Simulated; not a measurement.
# What r²SCAN and PBE0 cost for CH2B2

CH2B2 (SMILES B=C=B) has 5 atoms, and is taken here as neutral and with spin multiplicity 3, which need not be its ground state. A run at the PBE0/def2-TZVPD level (129 basis functions) needed 27 s, on 1 thread of an AMD EPYC (Zen 3). Every run below took under a minute.

Neighbour distances: B–C 1.37 Å, B–H 1.19 Å. Single point, run with an electronic-structure code. Settings: def2-TZVPD (129 functions); unrestricted. PBE0 took 27 s on 1 thread of an AMD EPYC (Zen 3). Result: energy −88.70147 hartree.

Another geometry was used too. Neighbour distances: B–C 1.37 Å, B–H 1.15 Å. Single point, computed with an electronic-structure code. Settings: def2-SVP (52 functions); unrestricted; no search from other starts. r²SCAN-D4 took 15 s on 1 thread of an AMD EPYC (Zen 3). Result: energy −88.67145 hartree.

The PBE0/def2-TZVPD run was launched with `dft run input.yaml --threads 1 --pin off --max-ram 2610MiB --events-out events.jsonl --progress --plain --runs-dir runs`.

Times are wall-clock times, each measured once on a host shared with other jobs, which makes it rough. The times of the program are those of a development build of December 2026. Unless noted, its times include a search for a lower state from other starts. The results hold for the settings shown, and need not be converged.
